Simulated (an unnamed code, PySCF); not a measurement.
# What KT2 and PBE0 cost for C3H5N3

C3H5N3 (SMILES Cc1cnn[nH]1) has 11 atoms, and is taken here as neutral and with spin multiplicity 1. An NMR calculation at the PBE0/pcSseg-1 level (127 basis functions) finished in 9.2 s in PySCF, on 1 thread of an Arm Neoverse V1.

Neighbour distances include: N–N 1.29 to 1.33 Å, C–N 1.36 Å, C–C 1.38 to 1.48 Å, N–H 1.01 Å. NMR calculations, computed with PySCF 2.14.0 (with in-house routines). Settings: density fitting. Each run used 1 thread of an Arm Neoverse V1.

| Method | Basis | Mean C shielding (ppm) | Mean H shielding (ppm) | HOMO–LUMO gap (eV) | Wall time | Notes |
| --- | --- | --- | --- | --- | --- | --- |
| KT2 | pcSseg-2 (286 functions) | 93.7 | 26.20 | 5.25 | 50 s |  |
| PBE0 | pcSseg-1 (127 functions) | 89.8 | 26.00 | 7.39 | 9.2 s | continuum solvent, tetrahydrofuran |

No cost ratio is given, since the runs differ in settings.

Another geometry was used too. Neighbour distances include: N–N 1.27 to 1.33 Å, C–N 1.35 to 1.36 Å, C–C 1.38 to 1.48 Å, N–H 1.01 Å. Single point, computed with the unnamed code. Settings: def2-SVP (109 functions); no search from other starts. r²SCAN-D4 result: energy −281.18029 hartree.

The r²SCAN-D4/def2-SVP run was launched with `dft run input.yaml --threads 2 --pin off --max-ram 4350MiB --events-out events.jsonl --progress --plain --runs-dir runs`.

Times are wall-clock times, each measured once on a shared host, where other jobs can slow it. The results hold for the settings shown, and need not be converged.
